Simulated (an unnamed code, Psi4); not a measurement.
The cost of calculations on WNH2O2F

WNH2O2F (SMILES [NH2][W](=[O])(=[O])[F]) has 7 atoms, and is taken here as neutral and with spin multiplicity 1. A run at the CCSD(T)/def2-TZVPP level (208 basis functions) took 81 s in the unnamed code, on 4 threads of an Intel Xeon Platinum 8488C (Sapphire Rapids).

Neighbour distances: W–F 1.86 Å, W–O 1.70 Å, W–N 1.93 Å, N–H 1.01 Å. Single points, computed with the unnamed code. Settings: core potential. Each run used 4 threads of an Intel Xeon Platinum 8488C (Sapphire Rapids).

Method        Basis                       Energy (hartree)  Correlation energy (hartree)  HOMO–LUMO gap (eV)  Dipole (D)  Wall time  Notes
BLYP-D4       def2-TZVPP (208 functions)  −373.68319        –                             4.98                –           1.1 s
revPBE-D4     def2-TZVPP (208 functions)  −373.70546        –                             4.99                –           1.1 s
B97M-V        def2-TZVPP (208 functions)  −373.61018        –                             5.64                –           3.6 s
r²SCAN-D4     def2-TZVPP (208 functions)  −373.60864        –                             5.46                4.08        2.4 s      also forces
CAM-B3LYP-D4  def2-TZVPP (208 functions)  −373.55593        –                             9.96                –           1.8 s
HSE06-D4      def2-TZVPP (208 functions)  −373.35561        –                             6.60                –           1.9 s
PBE0-D4       def2-TZVPP (208 functions)  −373.36927        –                             7.39                –           1.4 s
PBE-QIDH      def2-TZVPP (208 functions)  −373.22731        –                             –                   –           3.2 s      4 frozen orbitals
MP2           def2-QZVPP (369 functions)  −373.07699        −1.59295                      –                   –           8.5 s      4 frozen orbitals
RPA@PBE       def2-TZVPP (208 functions)  −373.45108        −2.07334                      –                   –           3.5 s      4 frozen orbitals
CCSD(T)       def2-TZVPP (208 functions)  −372.93594        −1.46696                      –                   –           81 s       4 frozen orbitals

At the same numerical settings on the same kind of machine, PBE-QIDH/def2-TZVPP took about 2.8 times as long as BLYP-D4/def2-TZVPP, RPA@PBE/def2-TZVPP about 3.0 times and CCSD(T)/def2-TZVPP about 70 times. No ratio to BLYP-D4/def2-TZVPP is drawn for r²SCAN-D4/def2-TZVPP or MP2/def2-QZVPP, since the runs differ in settings.

Neighbour distances: W–F 1.86 Å, W–O 1.70 Å, W–N 1.93 Å, N–H 1.01 Å. Single points, run with Psi4 1.11. Settings: density fitting; core potential. Each one ran with 2 threads of an Intel Xeon Platinum 8259CL (Cascade Lake).

Method     Basis                       Energy (hartree)  Correlation energy (hartree)  HOMO–LUMO gap (eV)  Dipole (D)  Notes
PBE-D4     def2-TZVPP (208 functions)  −373.45446        –                             4.99                3.97
r²SCAN-D4  def2-TZVPP (208 functions)  −373.60887        –                             5.46                4.06
ωB97M-V    def2-TZVPP (208 functions)  −373.51377        –                             11.94               4.10
MP2        def2-QZVPP (369 functions)  −373.07617        −1.59223                      –                   –           4 frozen orbitals; density fitting for correlation
CCSD(T)    def2-TZVPP (208 functions)  −372.93662        −1.46771                      –                   –           4 frozen orbitals; density fitting for correlation

No ratio to PBE-D4/def2-TZVPP is drawn for the higher levels, since the runs differ in settings.

The CCSD(T)/def2-TZVPP (unnamed code) run was launched with:
    dft run in.yaml --threads 4 --pin off --events-out ev --progress --plain --max-ram 10444MiB

Each time is the wall time of a single run on a host shared with other jobs, which makes it rough. The times of the unnamed code are those of a development build of December 2026. Unless noted, its times include a search for a lower state from other starts. Results belong to these settings; their convergence is not shown here.
